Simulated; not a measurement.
# How long does CCSD(T) take for Si2SbH7?

Si2SbH7 (SMILES [SiH3][SiH2][SbH2]) has 10 atoms, and is taken here as neutral and with spin multiplicity 1. A run at the CCSD(T)/def2-SVP level (97 basis functions) finished in 6.9 s, on 1 thread of an Intel Xeon 6975P-C (Granite Rapids). Every run below took under ten seconds.

Neighbour distances: Si–Sb 2.59 Å, Si–Si 2.34 Å, Sb–H 1.72 Å, Si–H 1.50 Å. Single points, computed with an electronic-structure code. Settings: core potential. Each run used 1 thread of an Intel Xeon 6975P-C (Granite Rapids).
- PBE0 (def2-TZVPD, 205 functions; also forces): 7.8 s; energy −823.20785 hartree, HOMO–LUMO gap 6.28 eV, dipole 0.29 D
- MP2 (def2-TZVPP, 232 functions; 14 frozen orbitals): 6.6 s; energy −821.82528 hartree, correlation energy −0.61648 hartree
- CCSD(T) (def2-SVP, 97 functions; 14 frozen orbitals): 6.9 s; energy −821.39960 hartree, correlation energy −0.40595 hartree

No ratio to PBE0/def2-TZVPD is drawn for MP2/def2-TZVPP or CCSD(T)/def2-SVP, since the runs differ in settings.

Another geometry was used too. Neighbour distances: Si–Sb 2.55 Å, Si–Si 2.32 Å, Sb–H 1.70 Å, Si–H 1.47 Å. Single point, run with an electronic-structure code. Settings: def2-SVP (97 functions); no search from other starts; core potential. r²SCAN-D4 took 1.6 s on 1 thread of an Intel Xeon 6975P-C (Granite Rapids). Result: energy −823.27503 hartree, HOMO–LUMO gap 5.29 eV.

The CCSD(T)/def2-SVP run was launched with `dft run input.yaml --threads 1 --pin off --max-ram 2610MiB --events-out events.jsonl --progress --plain --runs-dir runs`.

Times are wall-clock times, each measured once on a host shared with other jobs, which makes it rough. The program was a development build of December 2026, and later builds may differ in speed. Unless noted, its times include a search for a lower state from other starts. The results hold for the settings shown, and need not be converged.
